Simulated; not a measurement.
# RbYTe2 at 2 levels of theory: results, times and hardware

The system is a crystal of composition RbYTe2. A relaxation of cell and atoms at the r²SCAN+rVV10 level (8 atoms, 4×4×4 k mesh) took 2.5 min, on 4 threads of an Arm Neoverse V1.

Starting cell: 8 atoms, space group I-42d, edges of 7.786 Å, angles of 114.7°, 114.7° and 99.4°, 44.39 Å³ per atom. Relaxation of cell and atoms, run with an electronic-structure code. Further output: fields on a grid. Settings: plane waves to 500 eV with PAW; a 4×4×4 k mesh; no spin polarisation. r²SCAN+rVV10 took 2.5 min on 4 threads of an Arm Neoverse V1. Result: relaxed volume 44.33 Å³/atom, gap 2.48 eV.

Starting cell: 8 atoms, space group P1, edges of 7.821, 7.562 and 7.736 Å, angles of 113.2°, 115.8° and 99.2°, 43.34 Å³ per atom. Relaxation of cell and atoms, run with an electronic-structure code. Settings: plane waves to 420 eV with PAW; a 4×4×4 k mesh; no spin polarisation. PBEsol took 4.9 min on 4 threads of an Arm Neoverse V1. Result: relaxed volume 40.62 Å³/atom, gap 1.58 eV.

The r²SCAN+rVV10 run was launched with `dft run input.yaml --threads 4 --pin off --max-ram 4608MiB --backend cpu --events-out ev --progress --plain --runs-dir out`.

Each time is the wall time of a single run on a shared host, where other jobs can slow it. The program was a development build of December 2026, and later builds may differ in speed. Gaps are read on the k mesh, which can miss the band edges. The results hold for the settings shown, and need not be converged.
